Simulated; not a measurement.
Timings for Si2PH9: PBE, CCSD(T) and more

Si2PH9 has 12 atoms, and is taken here as neutral and with spin multiplicity 1. A run at the CCSD(T)/def2-TZVPP level (252 basis functions) needed 51 s, on 4 threads of an Intel Xeon Platinum 8259CL (Cascade Lake).

Neighbour distances include: Si–P 2.26 Å, Si–Si 2.34 Å, P–H 1.42 Å, Si–H 1.49 Å. No bond of normal length joins Si2PH7 and H2, which come within 2.91 Å. The geometry need not be a minimum. Single points, run with an electronic-structure code. Hardware for each run: 4 threads of an Intel Xeon Platinum 8259CL (Cascade Lake).

Method     Basis                       Energy (hartree)  Correlation energy (hartree)  HOMO–LUMO gap (eV)  Wall time  Notes
BLYP-D4    def2-TZVPP (252 functions)  −925.72988        –                             –                   1.8 s
PBE-D4     def2-TZVPP (252 functions)  −925.26918        –                             –                   1.8 s
B97M-V     def2-TZVPP (252 functions)  −925.50807        –                             –                   7.0 s
r²SCAN-D4  def2-TZVPP (252 functions)  −925.65720        –                             –                   3.0 s
HF         STO-3G (36 functions)       −913.31876        –                             –                   0.20 s
B3LYP-D4   def2-TZVPP (252 functions)  −925.83172        –                             –                   2.5 s
PBE0-D4    def2-TZVPP (252 functions)  −925.36497        –                             7.41                2.7 s
ωB97M-V    def2-TZVPP (252 functions)  −925.63832        –                             –                   7.0 s
B2PLYP     def2-TZVPP (252 functions)  −925.35936        –                             –                   4.5 s      15 frozen orbitals
MP2        def2-QZVPP (480 functions)  −924.34809        −0.48216                      –                   19 s       15 frozen orbitals
RPA@PBE    def2-TZVPP (252 functions)  −924.69075        −0.90438                      –                   3.8 s      15 frozen orbitals
CCSD(T)    def2-TZVPP (252 functions)  −924.37937        −0.54178                      –                   51 s       15 frozen orbitals

On like hardware and at like settings, B2PLYP/def2-TZVPP took about 2.5 times as long as PBE-D4/def2-TZVPP, RPA@PBE/def2-TZVPP about 2.1 times and CCSD(T)/def2-TZVPP about 28 times. No ratio to PBE-D4/def2-TZVPP is drawn for MP2/def2-QZVPP, since the runs differ in settings.

The CCSD(T)/def2-TZVPP run was launched with:
    dft run in.yaml --threads 4 --pin off --events-out ev --progress --plain --max-ram 9574MiB

Each time is the wall time of a single run on a shared host, where other jobs can slow it. The times of the program are those of a development build of December 2026. Unless noted, its times include a search for a lower state from other starts. The results hold for the settings shown, and need not be converged.
